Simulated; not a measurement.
# The cost of calculations on Zr3O

The system is a crystal of composition Zr3O. A relaxation of cell and atoms at the r²SCAN level (4 atoms, 4×4×4 k mesh) took 22 s, on 1 thread of an Arm Neoverse V1. Every run below took under a minute.

Starting cell: 4 atoms, space group Fm-3m, edges of 4.774 Å, angles of 60°, 19.24 Å³ per atom. Relaxations of cell and atoms, computed with an electronic-structure code. Settings: no spin polarisation.

| Method | Basis | k mesh | Relaxed volume (Å³/atom) | Gap (eV) | Wall time | Hardware |
| --- | --- | --- | --- | --- | --- | --- |
| PBE | PAW, 420 eV | 12×12×12 | 18.57 | none | 40 s | 1 thread, Arm Neoverse V2 |
| r²SCAN | PAW, 500 eV | 4×4×4 | 18.20 | none | 22 s | 1 thread, Arm Neoverse V1 |

No ratio is drawn from the two times, since the runs differ in hardware and settings.

The r²SCAN run was launched with `dft run input.yaml --threads 1 --pin off --max-ram 3072MiB --backend cpu --events-out ev --progress --plain --runs-dir out`.

Each time is the wall time of a single run on a shared host, where other jobs can slow it. The times of the program are those of a development build of December 2026. Results belong to these settings; their convergence is not shown here.
